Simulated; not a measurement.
# The cost of calculations on C2HPSi

C2HPSi (SMILES C#CP=[Si]) has 5 atoms, and is taken here as neutral and with spin multiplicity 1. A run at the r²SCAN-D4/def2-SVP level (69 basis functions) finished in 0.80 s, on 1 thread of an Intel Xeon 6975P-C (Granite Rapids). Every run below took under ten seconds.

Neighbour distances: Si–P 2.13 Å, C–P 1.75 Å, C–C 1.21 Å, C–H 1.05 Å. Single points, computed with an electronic-structure code. Hardware for each run: 1 thread of an Intel Xeon 6975P-C (Granite Rapids).

| Method | Basis | Energy (hartree) | HOMO–LUMO gap (eV) | Wall time | Notes |
| --- | --- | --- | --- | --- | --- |
| r²SCAN-D4 | def2-SVP (69 functions) | −707.17212 | 1.92 | 0.80 s | no search from other starts |
| HF | STO-3G (29 functions) | −697.72060 | – | 0.12 s |  |

No cost ratio is given, since the runs differ in settings.

The r²SCAN-D4/def2-SVP run was launched with `dft run input.yaml --threads 1 --pin off --max-ram 2610MiB --events-out events.jsonl --progress --plain --runs-dir runs`.

Times are wall-clock times, each measured once on a host shared with other jobs, which makes it rough. The program was a development build of December 2026, and later builds may differ in speed. Unless noted, its times include a search for a lower state from other starts. Results belong to these settings; their convergence is not shown here.
